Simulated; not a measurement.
# The cost of calculations on NaTlTe

The system is a crystal of composition NaTlTe. A relaxation of cell and atoms at the r²SCAN+rVV10 level (6 atoms, 6×6×4 k mesh) took 2.1 min, on 2 threads of an AMD EPYC 7R13 (Zen 3). Every run below took under five minutes.

Starting cell: 6 atoms, space group P4/nmm, edges of 4.932, 4.942 and 7.744 Å, angles of 90°, 31.45 Å³ per atom. Relaxation of cell and atoms, run with an electronic-structure code. Further output: fields on a grid. Settings: plane waves to 500 eV with PAW; a 6×6×4 k mesh; no spin polarisation. r²SCAN+rVV10 took 2.1 min on 2 threads of an AMD EPYC 7R13 (Zen 3). Result: relaxed volume 31.72 Å³/atom, gap 1.68 eV.

Starting cell: 6 atoms, space group P4/nmm, edges of 4.800, 4.800 and 7.976 Å, angles of 90°, 30.63 Å³ per atom. Relaxation of cell and atoms, run with an electronic-structure code. Settings: plane waves to 420 eV with PAW; a 4×4×4 k mesh; no spin polarisation. PBEsol took 22 s on 2 threads of an AMD EPYC 7R13 (Zen 3). Result: relaxed volume 32.05 Å³/atom, gap 0.07 eV.

The r²SCAN+rVV10 run was launched with `dft run input.yaml --threads 2 --pin off --max-ram 20275MiB --backend cpu --events-out ev --progress --plain --runs-dir out`.

Each time is the wall time of a single run on a host shared with other jobs, which makes it rough. The times of the program are those of a development build of December 2026. Gaps are read on the k mesh, which can miss the band edges. Results belong to these settings; their convergence is not shown here.
